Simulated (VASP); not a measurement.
# How long does r²SCAN take for Ca3P2O8?

The system is a crystal of composition Ca3P2O8. A run at the r²SCAN level (13 atoms, 5×5×4 k mesh) finished in 13 min in VASP, with 1 MPI rank on an Intel Xeon 6975P-C (Granite Rapids).

Cell: 13 atoms, space group C2, edges of 5.272, 5.272 and 7.234 Å, angles of 90.3°, 90.3° and 115.6°, 13.95 Å³ per atom. Single points with forces, stress and field gradients, run with VASP 6.6.1. Settings: plane waves to 520 eV with PAW (Ca_sv, O, P); a 5×5×4 k mesh; no spin polarisation.
- PBE: 17 min with 1 MPI rank on an Intel Xeon Platinum 8488C (Sapphire Rapids); gap 4.51 eV, pressure 0.0 GPa, largest force 0.058 eV/Å
- r²SCAN: 13 min with 1 MPI rank on an Intel Xeon 6975P-C (Granite Rapids); gap 5.12 eV, pressure −4.1 GPa, largest force 0.706 eV/Å

No cost ratio is given, since the runs differ in hardware and settings. From PBE to r²SCAN the gap goes from 4.51 to 5.12 eV. The time of r²SCAN includes a first step with PBE, which took 3.1 min.

Each step of the r²SCAN run was launched with `mpirun -np 1 vasp_std > vasp.out`.

Times are wall-clock times, each measured once on a shared host, where other jobs can slow it. Gaps are read on the k mesh, which can miss the band edges. The results hold for the settings shown, and need not be converged.
